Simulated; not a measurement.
# How long does CCSD(T) take for C8H18?

C8H18 (SMILES CCCC(CC)CC) has 26 atoms, and is taken here as neutral and with spin multiplicity 1. A run at the CCSD(T)/3-21G level (108 basis functions) took 3.8 min, on 1 thread of an Arm Neoverse V2. Every run below took under five minutes.

Neighbour distances: C–C 1.52 to 1.53 Å, C–H 1.09 to 1.10 Å. Single points with forces, computed with an electronic-structure code. Hardware for each run: 1 thread of an Arm Neoverse V2.

| Method | Basis | Energy (hartree) | Correlation energy (hartree) | HOMO–LUMO gap (eV) | Dipole (D) | Wall time | Notes |
| --- | --- | --- | --- | --- | --- | --- | --- |
| PBE | def2-SVP (202 functions) | −314.99893 | – | 7.80 | 0.07 | 9.9 s |  |
| HF | 3-21G (108 functions) | −311.70085 | – | 18.06 | 0.03 | 8.4 s |  |
| B3LYP | 6-31G* (156 functions) | −315.70508 | – | 10.15 | 0.04 | 47 s |  |
| PBE0 | 6-31G (108 functions) | −315.23082 | – | 10.69 | 0.03 | 31 s |  |
| MP2 | 3-21G (108 functions) | −312.44199 | −0.74117 | – | – | 6.3 s | 8 frozen orbitals |
| CCSD | 3-21G (108 functions) | −312.53911 | −0.83829 | – | – | 56 s | 8 frozen orbitals |
| CCSD(T) | 3-21G (108 functions) | −312.56014 | −0.85932 | – | – | 3.8 min | 8 frozen orbitals |

At the same numerical settings on the same kind of machine, CCSD/3-21G took about 8.8 times as long as MP2/3-21G. No ratio to MP2/3-21G is drawn for CCSD(T)/3-21G, since the runs differ in settings. MP2/3-21G gives 86 % of the correlation energy of CCSD(T)/3-21G.

Another geometry was used too. Neighbour distances: C–C 1.53 to 1.54 Å, C–H 1.09 to 1.10 Å. Single points, run with an electronic-structure code. Settings: def2-TZVPP. Hardware for each run: 4 threads of an Intel Xeon at 2.7 GHz.

| Method | Energy (hartree) | Dipole (D) | Wall time | Notes |
| --- | --- | --- | --- | --- |
| PBE-D4 | −315.37338 | 0.07 | 13 s | also forces |
| r²SCAN-D4 | −315.61808 | 0.06 | 17 s | also forces |
| B2PLYP | −315.50198 | – | 33 s |  |

At the same numerical settings on the same kind of machine, r²SCAN-D4 took about 1.4 times as long as PBE-D4. No ratio to PBE-D4 is drawn for B2PLYP, since the runs differ in settings.

The CCSD(T)/3-21G run was launched with `dft run job.yaml --threads 1 --pin off --max-ram 3480MiB --events-out events.jsonl --progress --plain --runs-dir runs`.

Each time is the wall time of a single run on a host shared with other jobs, which makes it rough. The program was a development build of December 2026, and later builds may differ in speed. Unless noted, its times include a search for a lower state from other starts. Results belong to these settings; their convergence is not shown here.
